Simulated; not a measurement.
# HfSi at 12 levels of theory: results, times and hardware

HfSi has 2 atoms, and is taken here with a charge of +1 and with spin multiplicity 8, which need not be its ground state. A run at the CCSDT(Q)/def2-TZVPP level (98 basis functions) needed 23 s, on one NVIDIA H100 GPU and 2 threads of an AMD EPYC 7R13 (Zen 3). Every run below took under a minute.

Neighbour distances: Hf–Si 2.52 Å. Single points, computed with an electronic-structure code. Settings: core potential.

| Method | Basis | Energy (hartree) | Correlation energy (hartree) | Wall time | Hardware | Notes |
| --- | --- | --- | --- | --- | --- | --- |
| PBE | def2-TZVPP (98 functions) | −336.68334 | – | 9.5 s | 1 × NVIDIA H100 + 2 threads, AMD EPYC 7R13 (Zen 3) | unrestricted |
| B97M-V | def2-TZVPP (98 functions) | −336.73655 | – | 18 s | 1 × NVIDIA H100 + 2 threads, AMD EPYC 7R13 (Zen 3) | unrestricted |
| r²SCAN | def2-TZVPP (98 functions) | −336.83661 | – | 12 s | 1 × NVIDIA H100 + 2 threads, AMD EPYC 7R13 (Zen 3) | unrestricted |
| HF | def2-TZVPP (98 functions) | −335.88177 | – | 10 s | 1 thread, AMD EPYC 7R13 (Zen 3) | unrestricted |
| B3LYP | def2-TZVPP (98 functions) | −336.83001 | – | 6.5 s | 1 × NVIDIA H100 + 2 threads, AMD EPYC 7R13 (Zen 3) | unrestricted |
| PBE0 | def2-TZVPP (98 functions) | −336.68693 | – | 7.0 s | 1 × NVIDIA H100 + 2 threads, AMD EPYC 7R13 (Zen 3) | unrestricted |
| ωB97M-V | def2-TZVPP (98 functions) | −336.69681 | – | 14 s | 1 × NVIDIA H100 + 2 threads, AMD EPYC 7R13 (Zen 3) | unrestricted |
| B2PLYP | def2-TZVPP (98 functions) | −336.51188 | – | 11 s | 1 × NVIDIA H100 + 2 threads, AMD EPYC 7R13 (Zen 3) | 9 frozen orbitals; unrestricted |
| RPA@PBE | def2-TZVPP (98 functions) | −336.04086 | −0.18401 | 10 s | 1 × NVIDIA H100 + 2 threads, AMD EPYC 7R13 (Zen 3) | 9 frozen orbitals; unrestricted |
| CCSD(T) | def2-TZVPP (98 functions) | −335.94477 | −0.06299 | 19 s | 1 × NVIDIA H100 + 2 threads, AMD EPYC 7R13 (Zen 3) | 9 frozen orbitals; unrestricted |
| CCSD(T) | def2-QZVPP (151 functions) | −335.95736 | −0.06590 | 43 s | 1 × NVIDIA H100 + 2 threads, AMD EPYC 7R13 (Zen 3) | 9 frozen orbitals; unrestricted |
| CCSDT(Q) | def2-TZVPP (98 functions) | −335.94546 | −0.06369 | 23 s | 1 × NVIDIA H100 + 2 threads, AMD EPYC 7R13 (Zen 3) | 9 frozen orbitals; unrestricted |
| CCSDTQ | def2-SVP (50 functions) | −335.81208 | −0.04783 | 32 s | 1 × NVIDIA H100 + 2 threads, AMD EPYC 7R13 (Zen 3) | 9 frozen orbitals; restricted open-shell |

No ratio to PBE/def2-TZVPP is drawn for the higher levels, because of different settings or searches for a lower state. CCSDT(Q)/def2-TZVPP lies 0.69 millihartree below CCSD(T)/def2-TZVPP.

The CCSDT(Q)/def2-TZVPP run was launched with `dft run in.yaml --threads 2 --pin off --events-out ev --progress --plain --max-ram 24576MiB --backend cuda --devices 0, --max-vram 18GiB`.

Each time is the wall time of a single run on a shared host, where other jobs can slow it. Other jobs may have used the GPU too. The program was a development build of December 2026, and later builds may differ in speed. Unless noted, its times include a search for a lower state from other starts. The results hold for the settings shown, and need not be converged.
